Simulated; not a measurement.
# The cost of calculations on P2O5

The system is a crystal of composition P2O5. A run at the r²SCAN level (7 atoms, 6×6×4 k mesh) finished in 46 s, on 1 thread of an Arm Neoverse V1, building on an earlier run. Every run below took under five minutes.

Cell: 7 atoms, space group C2, edges of 4.719, 4.719 and 6.388 Å, angles of 115.3°, 115.3° and 56.7°, 14.84 Å³ per atom. Single points, run with an electronic-structure code. Settings: a 6×6×4 k mesh; no spin polarisation. Each run used 1 thread of an Arm Neoverse V1.
- LDA (plane waves to 420 eV with PAW; also forces, stress, bands on a path, DOS, Bader charges, populations and fields on a grid): 2.8 min; gap 5.08 eV, pressure −6.2 GPa, largest force 0.837 eV/Å
- PBE (plane waves to 420 eV with PAW; started from an earlier run; also bands on a path): 60 s; gap 5.20 eV
- r²SCAN (plane waves to 500 eV with PAW; started from an earlier run; also analysis of states): 46 s; gap 5.86 eV

No ratio to PBE is drawn for r²SCAN, since the runs differ in settings. The forces show that the atoms are well away from equilibrium.

The r²SCAN run was launched with `dft run input.yaml --threads 1 --pin off --max-ram 2560MiB --backend cpu --events-out ev --progress --plain --runs-dir out`.

Times are wall-clock times, each measured once on a host shared with other jobs, which makes it rough. The times of the program are those of a development build of December 2026. Gaps are read on the k mesh, which can miss the band edges. Results belong to these settings; their convergence is not shown here.
